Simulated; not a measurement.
# What PBE and B3LYP cost for BSi3NH8S

BSi3NH8S (SMILES N[SiH2][SiH]1[SiH2]BS1) has 14 atoms, and is taken here as neutral and with spin multiplicity 1. A geometry optimisation at the B3LYP-D4/def2-SVP level (140 basis functions) finished in 99 s, on 2 threads of an Arm Neoverse V1.

Neighbour distances at the start include: Si–S 2.09 Å, Si–Si 2.12 to 2.25 Å, Si–N 1.78 Å, B–S 1.95 Å. Geometry optimisations, computed with an electronic-structure code.
- PBE-D4 (def2-SVP, 140 functions): 1.9 min on 2 threads of an Arm Neoverse V1; energy −1349.98185 hartree, dipole 4.11 D
- B3LYP-D4 (def2-SVP, 140 functions): 99 s on 2 threads of an Arm Neoverse V1; energy −1350.77978 hartree, dipole 1.69 D
- r²SCANh-D4 (STO-3G, 54 functions): 1.8 min on 1 thread of an Arm Neoverse V2; energy −1335.53604 hartree, dipole 2.39 D

No ratio to PBE-D4/def2-SVP is drawn for B3LYP-D4/def2-SVP or r²SCANh-D4/STO-3G, because of different hardware or settings or possibly different numbers of steps.

The B3LYP-D4/def2-SVP run was launched with `dft run input.yaml --threads 2 --pin off --max-ram 3072MiB --backend cpu --events-out ev --progress --plain --runs-dir out`.

Each time is the wall time of a single run on a shared host, where other jobs can slow it. The program was a development build of December 2026, and later builds may differ in speed. Unless noted, its times include a search for a lower state from other starts. Results belong to these settings; their convergence is not shown here.
